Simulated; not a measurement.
# GaBHOF: results and run times by method

GaBHOF has 5 atoms, and is taken here with a charge of +1 and with spin multiplicity 2. A run at the CCSD(T)/def2-TZVPP level (155 basis functions) needed 3.5 min, on 2 threads of an Arm Neoverse V1. Every run below took under five minutes.

Neighbour distances include: Ga–O 2.02 Å, Ga–B 2.00 Å, B–F 1.31 Å, B–O 1.30 Å. Single points, run with an electronic-structure code. Settings: unrestricted. Each one ran with 2 threads of an Arm Neoverse V1.

| Method | Basis | Energy (hartree) | Correlation energy (hartree) | Wall time | Notes |
| --- | --- | --- | --- | --- | --- |
| PBE-D4 | def2-TZVPP (155 functions) | −2124.70637 | – | 3.6 s |  |
| r²SCAN-D4 | def2-TZVPP (155 functions) | −2125.10020 | – | 8.5 s |  |
| B3LYP-D4 | def2-TZVPP (155 functions) | −2125.25638 | – | 6.5 s |  |
| PBE0-D4 | def2-TZVPP (155 functions) | −2124.73774 | – | 5.5 s |  |
| ωB97M-V | def2-TZVPP (155 functions) | −2125.04198 | – | 19 s |  |
| B2PLYP | def2-TZVPP (155 functions) | −2124.71294 | – | 14 s | 12 frozen orbitals |
| MP2 | def2-QZVPP (290 functions) | −2123.76733 | −1.04633 | 44 s | 12 frozen orbitals |
| CCSD(T) | def2-TZVPP (155 functions) | −2123.46420 | −0.79271 | 3.5 min | 12 frozen orbitals |

No ratio to PBE-D4/def2-TZVPP is drawn for the higher levels, because of different settings or searches for a lower state.

The CCSD(T)/def2-TZVPP run was launched with `dft run in.yaml --threads 2 --pin off --events-out ev --progress --plain --max-ram 4352MiB`.

Times are wall-clock times, each measured once on a host shared with other jobs, which makes it rough. The program was a development build of December 2026, and later builds may differ in speed. Unless noted, its times include a search for a lower state from other starts. The results hold for the settings shown, and need not be converged.
